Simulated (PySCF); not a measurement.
# Timings for C2H7F3OSi2: KT3 and PBE0

C2H7F3OSi2 (SMILES C[SiH](O[SiH3])C(F)(F)F) has 15 atoms, and is taken here as neutral and with spin multiplicity 1. An NMR calculation at the PBE0/pcSseg-1 level (185 basis functions) finished in 26 s in PySCF, on 1 thread of an Arm Neoverse V2.

Neighbour distances include: Si–O 1.65 to 1.67 Å, Si–C 1.85 to 1.93 Å, C–F 1.34 to 1.35 Å, Si–H 1.49 Å. NMR calculations, run with PySCF 2.14.0 (with in-house routines). Settings: pcSseg-1 (185 functions); density fitting. Each one ran with 1 thread of an Arm Neoverse V2.
- KT3: 31 s; mean C shielding 118.8 ppm, mean H shielding 28.32 ppm, HOMO–LUMO gap 6.51 eV
- PBE0 (continuum solvent, dimethylsulfoxide): 26 s; mean C shielding 120.0 ppm, mean H shielding 28.14 ppm, HOMO–LUMO gap 8.90 eV

No cost ratio is given, since the runs differ in settings.

Times are wall-clock times, each measured once on a shared host, where other jobs can slow it. Results belong to these settings; their convergence is not shown here.
